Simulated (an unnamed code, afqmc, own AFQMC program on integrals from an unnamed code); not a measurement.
Timings for TiB: PBE, RPA@PBE and more

TiB has 2 atoms, and is taken here with a charge of +1 and with spin multiplicity 1. A run at the RPA@PBE/def2-TZVPP level (95 basis functions) finished in 89 s in the unnamed code, on 1 thread of an AMD EPYC 7R13 (Zen 3).

Neighbour distances: Ti–B 2.10 Å. Single points, computed with the unnamed code. Settings: unrestricted.

Method   Basis                       Energy (hartree)  Correlation energy (hartree)  Wall time  Hardware                                            Notes
PBE      def2-TZVPP (95 functions)   −873.57014        –                             72 s       1 thread, AMD EPYC 7R13 (Zen 3)
r²SCAN   def2-TZVPP (95 functions)   −873.78856        –                             2.5 min    1 thread, AMD EPYC 7R13 (Zen 3)                     also forces
HF       def2-TZVPP (95 functions)   −872.72968        –                             49 s       1 thread, AMD EPYC 7R13 (Zen 3)
B3LYP    def2-TZVPP (95 functions)   −873.85010        –                             79 s       1 thread, AMD EPYC 7R13 (Zen 3)
HSE06    def2-TZVPP (95 functions)   −873.58432        –                             98 s       1 thread, AMD EPYC 7R13 (Zen 3)
ωB97M-V  def2-TZVPP (95 functions)   −873.75730        –                             4.4 min    1 thread, AMD EPYC 7R13 (Zen 3)                     also forces
B2PLYP   def2-TZVPP (95 functions)   −873.54997        –                             1.8 min    1 thread, AMD EPYC 7R13 (Zen 3)                     10 frozen orbitals
B2PLYP   def2-QZVPP (150 functions)  −873.56954        –                             79 s       1 × NVIDIA H100 + 2 threads, AMD EPYC 7R13 (Zen 3)  10 frozen orbitals
RPA@PBE  def2-TZVPP (95 functions)   −872.94836        −0.31831                      89 s       1 thread, AMD EPYC 7R13 (Zen 3)                     10 frozen orbitals
CCSD     def2-SVP (45 functions)     −872.83309        −0.24400                      13 s       1 thread, Arm Neoverse V2                           6 frozen orbitals

No ratio to PBE/def2-TZVPP is drawn for the higher levels, because of different hardware or settings or searches for a lower state. ⟨S²⟩ of the unrestricted determinant reaches 2.00, against 0.00 for a pure spin state. The T1 diagnostic reaches 0.062, so coupled cluster is less dependable here than usual.

Another geometry was used too. Neighbour distances: Ti–B 2.16 Å. Single point, run with afqmc (an in-house AFQMC program). Settings: def2-SVP (45 functions); 6 correlated electrons; integrals made beforehand. AFQMC/CISD (phaseless, with the CISD trial state; statistical error 0.15 millihartree) result: energy −872.66723 hartree.

The RPA@PBE/def2-TZVPP run was launched with:
    dft run in.yaml --threads 1 --pin off --events-out ev --progress --plain --max-ram 2816MiB --backend cpu

Times are wall-clock times, each measured once on a host shared with other jobs, which makes it rough. Other jobs may have used the GPU too. The unnamed code was a development build of December 2026, and later builds may differ in speed. Unless noted, its times include a search for a lower state from other starts. Results belong to these settings; their convergence is not shown here.
